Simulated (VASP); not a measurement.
# Timings for Ag2ClF2: PBEsol and r²SCAN

The system is a supercell of composition Ag2ClF2. A run at the r²SCAN level (5 atoms, 3×6×6 shifted k mesh) needed 5.9 min in VASP, with 1 MPI rank on an Intel Xeon.

Cell: 5 atoms, edges of 7.108, 3.719 and 3.954 Å, angles of 62.3°, 70.8° and 90.8°, 17.13 Å³ per atom. Single points with forces and stress, run with VASP 6.6.1. Settings: a 3×6×6 shifted k mesh; no spin polarisation.

| Method | Basis | Gap (eV) | Pressure (GPa) | Largest force (eV/Å) | Wall time | Hardware |
| --- | --- | --- | --- | --- | --- | --- |
| PBEsol | PAW (Ag, Cl, F), 520 eV | none | 8.7 | 2.464 | 74 s | 1 MPI rank, Intel Xeon 6975P-C (Granite Rapids) |
| r²SCAN | PAW (Ag, Cl, F), 580 eV | none | 11.0 | 2.631 | 5.9 min | 1 MPI rank, Intel Xeon |

No ratio is drawn from the two times, since the runs differ in hardware and settings. The forces show that the atoms are well away from equilibrium. The time of r²SCAN includes a first step with PBE, which took 1.8 min.

Each step of the r²SCAN run was launched with `mpirun -np 1 vasp_std > vasp.out`.

Each time is the wall time of a single run on a host shared with other jobs, which makes it rough. The results hold for the settings shown, and need not be converged.
